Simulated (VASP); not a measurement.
How long does r²SCAN take for Cs2NaAlH6?

The system is a crystal of composition Cs2NaAlH6. A run at the r²SCAN level (10 atoms, 4×4×4 k mesh) finished in 3.1 min in VASP, with 1 MPI rank on an AMD EPYC 7R13 (Zen 3). Every run below took under five minutes.

Cell: 10 atoms, space group Fm-3m, edges of 6.099 Å, angles of 60°, 16.05 Å³ per atom. Single points with forces and stress, run with VASP 6.6.1. Settings: plane waves to 520 eV with PAW (Al, Cs_sv, H, Na_pv); a 4×4×4 k mesh; no spin polarisation.

Method  Gap (eV)  Pressure (GPa)  Largest force (eV/Å)  Wall time  Hardware
LDA     1.76      −2.4            0.031                 63 s       1 MPI rank, Intel Xeon Platinum 8259CL (Cascade Lake)
r²SCAN  2.72      −0.5            0.063                 3.1 min    1 MPI rank, AMD EPYC 7R13 (Zen 3)

No cost ratio is given, since the runs differ in hardware and settings. The gap is 0.96 eV wider with r²SCAN than with LDA. The time of r²SCAN includes a first step with PBE, which took 40 s.

Each step of the r²SCAN run was launched with:
    mpirun -np 1 vasp_std > vasp.out

Times are wall-clock times, each measured once on a host shared with other jobs, which makes it rough. Gaps are read on the k mesh, which can miss the band edges. The results hold for the settings shown, and need not be converged.
